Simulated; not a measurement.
# Be3Zn5Se8 at 2 levels of theory: results, times and hardware

The system is a periodic cell of composition Be3Zn5Se8. A run at the HSE06 level (128 atoms, 1×1×1 k mesh) finished in 2.7 min, on one NVIDIA GB200 GPU and 8 threads of an Arm Neoverse V2.

Cell: 128 atoms, space group P1, edges of 15.398 Å, angles of 60°, 20.17 Å³ per atom. Single points with forces, populations and analysis of states, computed with an electronic-structure code. Settings: a 1×1×1 k mesh; no spin polarisation. Each run used one NVIDIA GB200 GPU and 8 threads of an Arm Neoverse V2.
- r²SCAN (plane waves to 500 eV with PAW): 11 s; gap 2.78 eV, largest force 0.082 eV/Å
- HSE06 (plane waves to 420 eV with PAW): 2.7 min; gap 3.33 eV, largest force 0.178 eV/Å

No ratio is drawn from the two times, since the runs differ in settings.

The HSE06 run was launched with `dft run in.yaml --threads 8 --pin off --max-ram 118750MiB --runs-dir r --events-out ev --progress --plain --backend cuda --devices 0, --max-vram 170GiB`.

Times are wall-clock times, each measured once on a host shared with other jobs, which makes it rough. Other jobs may have used the GPU too. The times of the program are those of a development build of December 2026. Gaps are read on the k mesh, which can miss the band edges. Results belong to these settings; their convergence is not shown here.
